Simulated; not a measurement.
# Zn2SeO at 3 levels of theory: results, times and hardware

The system is a crystal of composition Zn2SeO. A run at the HSE06 level (4 atoms, 4×4×4 k mesh) needed 25 s, on 4 threads of an Arm Neoverse N1. Every run below took under a minute.

Cell: 4 atoms, space group R-3m, edges of 5.884 Å, angles of 33.8°, 14.01 Å³ per atom. Single points, computed with an electronic-structure code. Settings: no spin polarisation.

| Method | Basis | k mesh | Gap (eV) | Pressure (GPa) | Largest force (eV/Å) | Wall time | Hardware | Notes |
| --- | --- | --- | --- | --- | --- | --- | --- | --- |
| PBE | PAW, 420 eV | 6×6×6 | none | 3.9 | 0.023 | 2.3 s | 4 threads, Arm Neoverse N1 | also forces, stress and fields on a grid |
| r²SCAN | PAW, 500 eV | 8×8×8 | none | – | – | 10 s | 4 threads, Arm Neoverse V2 | also bands on a path and Wannier functions |
| HSE06 | PAW, 420 eV | 4×4×4 | none | 1.2 | 0.040 | 25 s | 4 threads, Arm Neoverse N1 | also forces and stress |

No ratio to PBE is drawn for r²SCAN or HSE06, since the runs differ in hardware or settings.

The HSE06 run was launched with `dft run input.yaml --threads 4 --pin off --max-ram 3686MiB --backend cpu --events-out ev --progress --plain --runs-dir out`.

Times are wall-clock times, each measured once on a shared host, where other jobs can slow it. The times of the program are those of a development build of December 2026. The 4×4×4 mesh is coarse, and a denser one would cost more. The results hold for the settings shown, and need not be converged.
